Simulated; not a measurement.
# Timings for GaSiPHF: HF and r²SCAN

GaSiPHF has 5 atoms, and is taken here as neutral and with spin multiplicity 1. A run at the r²SCAN-D4/def2-SVP level (87 basis functions) took 1.9 s, on 2 threads of an Intel Xeon Platinum 8259CL (Cascade Lake). Every run below took under ten seconds.

Neighbour distances include: Ga–P 2.35 Å, Ga–Si 2.76 Å, Ga–F 1.81 Å, Si–P 2.13 Å. Single points, run with an electronic-structure code. Each one ran with 2 threads of an Intel Xeon Platinum 8259CL (Cascade Lake).
- r²SCAN-D4 (def2-SVP, 87 functions; no search from other starts): 1.9 s; energy −2655.53801 hartree, HOMO–LUMO gap 2.86 eV
- HF (STO-3G, 42 functions): 0.55 s; energy −2621.93962 hartree

No cost ratio is given, since the runs differ in settings.

The r²SCAN-D4/def2-SVP run was launched with `dft run input.yaml --threads 2 --pin off --max-ram 4350MiB --events-out events.jsonl --progress --plain --runs-dir runs`.

Each time is the wall time of a single run on a shared host, where other jobs can slow it. The times of the program are those of a development build of December 2026. Unless noted, its times include a search for a lower state from other starts. The results hold for the settings shown, and need not be converged.
